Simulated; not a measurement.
# The cost of calculations on C2H5FO2Si

C2H5FO2Si (SMILES O[SiH](F)C1CO1) has 11 atoms, and is taken here as neutral and with spin multiplicity 1. A run at the CCSD(T)/def2-TZVPP level (267 basis functions) took 4.0 min, on 4 threads of an Arm Neoverse V2. Every run below took under five minutes.

Neighbour distances include: Si–F 1.60 Å, Si–O 1.63 Å, Si–C 1.87 Å, C–O 1.41 to 1.45 Å. Single points, run with an electronic-structure code. Each one ran with 4 threads of an Arm Neoverse V2.

| Method | Basis | Energy (hartree) | Correlation energy (hartree) | HOMO–LUMO gap (eV) | Dipole (D) | Wall time | Notes |
| --- | --- | --- | --- | --- | --- | --- | --- |
| PBE-D4 | def2-TZVPP (267 functions) | −618.73544 | – | 5.91 | 2.35 | 2.4 s | also forces |
| r²SCAN-D4 | def2-TZVPP (267 functions) | −619.05166 | – | 6.64 | 2.41 | 4.7 s | also forces |
| PBE0-D4 | def2-TZVPP (267 functions) | −618.76951 | – | 8.49 | – | 2.8 s |  |
| ωB97M-V | def2-TZVPP (267 functions) | −619.11505 | – | 12.58 | 2.47 | 11 s | also forces |
| ωB97X-V | def2-TZVPP (267 functions) | −619.08387 | – | 13.00 | – | 7.5 s |  |
| B2PLYP | def2-TZVPP (267 functions) | −618.89731 | – | – | – | 6.0 s | 10 frozen orbitals |
| MP2 | def2-QZVPP (505 functions) | −618.26552 | −1.26442 | – | – | 24 s | 10 frozen orbitals |
| CCSD(T) | def2-TZVPP (267 functions) | −618.21626 | −1.24004 | – | – | 4.0 min | 10 frozen orbitals |

At the same numerical settings on the same kind of machine, r²SCAN-D4/def2-TZVPP took about 2.0 times as long as PBE-D4/def2-TZVPP, and ωB97M-V/def2-TZVPP about 4.6 times. No ratio to PBE-D4/def2-TZVPP is drawn for the other higher levels, since the runs differ in settings.

The CCSD(T)/def2-TZVPP run was launched with `dft run in.yaml --threads 4 --pin off --events-out ev --progress --plain --max-ram 10444MiB`.

Times are wall-clock times, each measured once on a shared host, where other jobs can slow it. The program was a development build of December 2026, and later builds may differ in speed. Unless noted, its times include a search for a lower state from other starts. The results hold for the settings shown, and need not be converged.
